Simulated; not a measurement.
# Timings for C8H6S: r²SCAN, CCSD(T) and more

C8H6S (SMILES S=C1CC=C2C=CC=C12) has 15 atoms, and is taken here as neutral and with spin multiplicity 1. A run at the CCSD(T)/def2-SVP level (160 basis functions) took 50 s, on 4 threads of an Arm Neoverse V2.

Neighbour distances: C–S 1.65 Å, C–C 1.37 to 1.54 Å, C–H 1.10 to 1.11 Å. Single points, computed with an electronic-structure code. Hardware for each run: 4 threads of an Arm Neoverse V2.

| Method | Basis | Energy (hartree) | Correlation energy (hartree) | Wall time | Notes |
| --- | --- | --- | --- | --- | --- |
| MP2 | def2-TZVPP (374 functions) | −705.43562 | −1.42605 | 17 s | 13 frozen orbitals |
| CCSD(T) | def2-SVP (160 functions) | −704.81896 | −1.27919 | 50 s | 13 frozen orbitals |

No ratio is drawn from the two times, since the runs differ in settings.

Another geometry was used too. Neighbour distances: C–S 1.64 Å, C–C 1.34 to 1.52 Å, C–H 1.07 to 1.09 Å. Single point, run with an electronic-structure code. Settings: def2-SVP (160 functions); no search from other starts. r²SCAN-D4 took 2.4 s on 4 threads of an Arm Neoverse V2. Result: energy −706.04053 hartree.

The CCSD(T)/def2-SVP run was launched with `dft run input.yaml --threads 4 --pin off --max-ram 7830MiB --events-out events.jsonl --progress --plain --runs-dir runs`.

Each time is the wall time of a single run on a host shared with other jobs, which makes it rough. The times of the program are those of a development build of December 2026. Unless noted, its times include a search for a lower state from other starts. Results belong to these settings; their convergence is not shown here.
